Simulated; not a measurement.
The cost of calculations on Si15C16H2

The system is a supercell of composition Si15C16H2. A run at the HSE06 level (33 atoms, 1×1×1 shifted k mesh) finished in 17 s, on 8 threads of an Intel Xeon Platinum 8488C (Sapphire Rapids), building on an earlier run. Every run below took under a minute.

Cell: 33 atoms, edges of 6.188, 6.188 and 10.129 Å, angles of 90°, 90° and 120°, 10.18 Å³ per atom. Single points with forces, computed with an electronic-structure code. Settings: a 1×1×1 shifted k mesh; spin-polarised; total moment held. Each run used 8 threads of an Intel Xeon Platinum 8488C (Sapphire Rapids).

Method  Basis                         Gap (eV)  Largest force (eV/Å)  Net moment (μB)  Wall time  Notes
PBE     PAW (an earlier set), 550 eV  0.78      0.021                 2.00             2.3 s
r²SCAN  PAW (an earlier set), 500 eV  1.44      0.305                 2.00             3.8 s
HSE06   PAW (an earlier set), 420 eV  –         0.283                 –                17 s       started from an earlier run; also populations, field gradients and analysis of states

No ratio to PBE is drawn for r²SCAN or HSE06, since the runs differ in settings. At one k point in this cell, the results of HSE06 may be off.

The HSE06 run was launched with:
    dft run input.yaml --threads 8 --pin off --max-ram 18841MiB --backend cpu --events-out ev --progress --plain --runs-dir out

Each time is the wall time of a single run on a shared host, where other jobs can slow it. The program was a development build of December 2026, and later builds may differ in speed. With spin, its times can include a search for a lower state. Gaps lie between the cell's highest filled and lowest empty level on the k mesh. The 1×1×1 mesh is coarse, and a denser one would cost more. Results belong to these settings; their convergence is not shown here.
